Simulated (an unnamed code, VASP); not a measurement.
# MnPt2: results and run times by method

The system is a crystal of composition MnPt2. A run at the B3LYP level (3 atoms, 6×6×2 k mesh) took 22 s in the unnamed code, on one NVIDIA H100 GPU and 2 threads of an AMD EPYC 7R13 (Zen 3).

Cell: 3 atoms, space group P-3m1, edges of 2.858, 2.858 and 6.533 Å, angles of 90°, 90° and 120°, 15.41 Å³ per atom. Single points with forces and stress, computed with the unnamed code. Settings: spin-polarised.

| Method | Basis | k mesh | Gap (eV) | Pressure (GPa) | Largest force (eV/Å) | Net moment (μB) | Wall time | Hardware | Notes |
| --- | --- | --- | --- | --- | --- | --- | --- | --- | --- |
| LDA | all-electron LAPW | 11×11×4 | none | −15.7 | 0.085 | 4.28 | 91 s | 4 threads, Arm Neoverse V2 | also bands on a path |
| PBE | all-electron LAPW | 11×11×4 | none | −0.5 | 0.025 | 4.55 | 1.7 min | 4 threads, Arm Neoverse V2 | also bands on a path |
| r²SCAN | PAW, 500 eV | 11×11×4 | none | −2.3 | 0.046 | 4.81 | 34 s | 1 thread, Intel Xeon at 2.3 GHz |  |
| HF | PAW, 420 eV | 6×6×2 | none | 16.4 | 0.187 | 4.89 | 76 s | 2 threads, Arm Neoverse V1 |  |
| B3LYP | PAW, 420 eV | 6×6×2 | none | 6.8 | 0.052 | 4.81 | 22 s | 1 × NVIDIA H100 + 2 threads, AMD EPYC 7R13 (Zen 3) |  |
| HSE06 | PAW, 420 eV | 6×6×2 | none | −2.1 | 0.224 | 4.89 | 2.2 min | 1 × NVIDIA H100 + 2 threads, AMD EPYC 7R13 (Zen 3) | also bands on a path |
| PBE0 | PAW, 420 eV | 6×6×2 | none | −1.9 | 0.220 | 4.89 | 2.1 min | 1 × NVIDIA H100 + 2 threads, AMD EPYC 7R13 (Zen 3) |  |

No ratio to PBE is drawn for the higher levels, since the runs differ in hardware and settings.

The cell is the same as above. Single points with forces, stress and populations, run with VASP 6.6.1. Settings: spin-polarised.

| Method | Basis | k mesh | Gap (eV) | Pressure (GPa) | Largest force (eV/Å) | Net moment (μB) |
| --- | --- | --- | --- | --- | --- | --- |
| PBE | PAW (Mn_pv, Pt), 500 eV | 6×6×2 | none | −0.4 | 0.004 | 4.77 |
| r²SCAN | PAW (Mn_pv, Pt), 550 eV | 6×6×4 | none | −2.3 | 0.029 | 4.88 |
| B3LYP | PAW (Mn_pv, Pt), 400 eV | 6×6×2 | none | 7.3 | 0.042 | 4.81 |

The starting cell is the same as above. Relaxations of cell and atoms, computed with the unnamed code. Settings: spin-polarised.

| Method | Basis | k mesh | Relaxed volume (Å³/atom) | Gap (eV) | Net moment (μB) | Wall time | Hardware | Notes |
| --- | --- | --- | --- | --- | --- | --- | --- | --- |
| PBE-D4 | PAW, 420 eV | 11×11×4 | 14.84 | none | 4.36 | 53 s | 2 threads, Arm Neoverse V1 | also fields on a grid |
| r²SCAN | PAW, 500 eV | 18×18×8 | 15.22 | none | 4.82 | 12 min | 1 thread, Arm Neoverse V2 | also populations |

No ratio is drawn from the two times, since the runs differ in hardware and settings.

The r²SCAN (unnamed code, relaxation) run was launched with `dft run input.yaml --threads 1 --pin off --max-ram 3072MiB --backend cpu --events-out ev --progress --plain --runs-dir out`.

Each time is the wall time of a single run on a host shared with other jobs, which makes it rough. Other jobs may have used the GPU too. The times of the unnamed code are those of a development build of December 2026. With spin, its times can include a search for a lower state. The 6×6×2 mesh is coarse, and a denser one would cost more. Some runs may not have reached the lowest state. The results hold for the settings shown, and need not be converged.
